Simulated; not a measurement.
How long does PBE0 take for CH6CuNS?

CH6CuNS has 10 atoms, and is taken here with a charge of +1 and with spin multiplicity 2. A run at the PBE0-D4/def2-TZVP level (180 basis functions) took 4.9 s, on 4 threads of an Intel Xeon Platinum 8259CL (Cascade Lake), building on an earlier run. Every run below took under ten seconds.

Neighbour distances include: Cu–S 2.14 Å, Cu–N 1.96 Å, C–S 1.83 Å, N–H 1.02 Å. Single points, computed with an electronic-structure code. Settings: def2-TZVP (180 functions); unrestricted; no search from other starts; started from an earlier run. Each run used 4 threads of an Intel Xeon Platinum 8259CL (Cascade Lake).

Method     Energy (hartree)  Wall time
PBE-D4     −2134.51297       2.6 s
r²SCAN-D4  −2134.95070       4.6 s
PBE0-D4    −2134.54665       4.9 s

No ratio to PBE-D4 is drawn for r²SCAN-D4 or PBE0-D4, because of a start from an earlier run.

The PBE0-D4 run was launched with:
    dft run in.yaml --threads 4 --pin off --events-out ev --progress --plain --max-ram 3916MiB

Each time is the wall time of a single run on a shared host, where other jobs can slow it. The times of the program are those of a development build of December 2026. The results hold for the settings shown, and need not be converged.
